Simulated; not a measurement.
# C2H4InK: results and run times by method

C2H4InK has 8 atoms, and is taken here as neutral and with spin multiplicity 1. A run at the CCSD(T)/def2-SVP level (98 basis functions) took 25 s, on 2 threads of an Intel Xeon at 2.5 GHz (Skylake/Cascade Lake). Every run below took under a minute.

Neighbour distances include: K–In 3.68 Å, In–C 2.45 Å, K–C 2.90 to 3.06 Å, C–C 1.35 Å. Single points, computed with an electronic-structure code. Settings: core potential. Each one ran with 2 threads of an Intel Xeon at 2.5 GHz (Skylake/Cascade Lake).

| Method | Basis | Energy (hartree) | Correlation energy (hartree) | HOMO–LUMO gap (eV) | Dipole (D) | Wall time | Notes |
| --- | --- | --- | --- | --- | --- | --- | --- |
| PBE0 | def2-TZVPD (202 functions) | −868.39888 | – | 3.25 | 8.67 | 14 s | also forces |
| MP2 | def2-TZVPP (201 functions) | −867.20644 | −0.78828 | – | – | 18 s | 11 frozen orbitals |
| CCSD(T) | def2-SVP (98 functions) | −866.71961 | −0.46927 | – | – | 25 s | 11 frozen orbitals |

No ratio to PBE0/def2-TZVPD is drawn for MP2/def2-TZVPP or CCSD(T)/def2-SVP, since the runs differ in settings.

The CCSD(T)/def2-SVP run was launched with `dft run input.yaml --threads 2 --pin off --max-ram 4350MiB --events-out events.jsonl --progress --plain --runs-dir runs`.

Times are wall-clock times, each measured once on a host shared with other jobs, which makes it rough. The program was a development build of December 2026, and later builds may differ in speed. Unless noted, its times include a search for a lower state from other starts. The results hold for the settings shown, and need not be converged.
